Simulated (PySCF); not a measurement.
# C7H10O2 at 2 levels of theory: results, times and hardware

C7H10O2 (SMILES CC(=O)C1CC2OC2C1) has 19 atoms, and is taken here as neutral and with spin multiplicity 1. A run at the B3LYP/def2-SVP level (176 basis functions) took 31 s in PySCF, on 1 thread of an AMD EPYC.

Neighbour distances: C–O 1.20 to 1.40 Å, C–C 1.46 to 1.55 Å, C–H 1.08 to 1.09 Å. NMR calculation with field gradients, run with PySCF 2.14.0 (with in-house routines). Settings: 6-31G* (146 functions); density fitting. B97-2 took 59 s on 1 thread of an AMD EPYC. Result: mean C shielding 133.3 ppm, mean H shielding 30.26 ppm, HOMO–LUMO gap 6.55 eV.

The geometry is the same as above. Single point, computed with PySCF 2.14.0 (with in-house routines). Settings: def2-SVP (176 functions); density fitting. B3LYP took 31 s on 1 thread of an AMD EPYC. Result: energy −422.85991 hartree, HOMO–LUMO gap 6.42 eV, dipole 1.40 D.

Each time is the wall time of a single run on a shared host, where other jobs can slow it. The results hold for the settings shown, and need not be converged.
